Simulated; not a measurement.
# The cost of calculations on CH3BF2Ga

CH3BF2Ga (SMILES FB[CH2][Ga+][F]) has 8 atoms, and is taken here with a charge of +1 and with spin multiplicity 1. A run at the r²SCAN-D4/def2-SVP level (103 basis functions) needed 1.9 s, on 2 threads of an Arm Neoverse V2.

Neighbour distances include: Ga–F 1.73 Å, Ga–C 2.14 Å, B–F 1.32 Å, B–C 1.57 Å. Single points, computed with an electronic-structure code. Each one ran with 2 threads of an Arm Neoverse V2.

| Method | Basis | Energy (hartree) | HOMO–LUMO gap (eV) | Wall time | Notes |
| --- | --- | --- | --- | --- | --- |
| r²SCAN-D4 | def2-SVP (103 functions) | −2188.50645 | 4.84 | 1.9 s | no search from other starts |
| HF | STO-3G (41 functions) | −2160.35300 | – | 0.20 s |  |

No cost ratio is given, since the runs differ in settings.

The r²SCAN-D4/def2-SVP run was launched with `dft run input.yaml --threads 2 --pin off --max-ram 4350MiB --events-out events.jsonl --progress --plain --runs-dir runs`.

Times are wall-clock times, each measured once on a host shared with other jobs, which makes it rough. The program was a development build of December 2026, and later builds may differ in speed. Unless noted, its times include a search for a lower state from other starts. The results hold for the settings shown, and need not be converged.
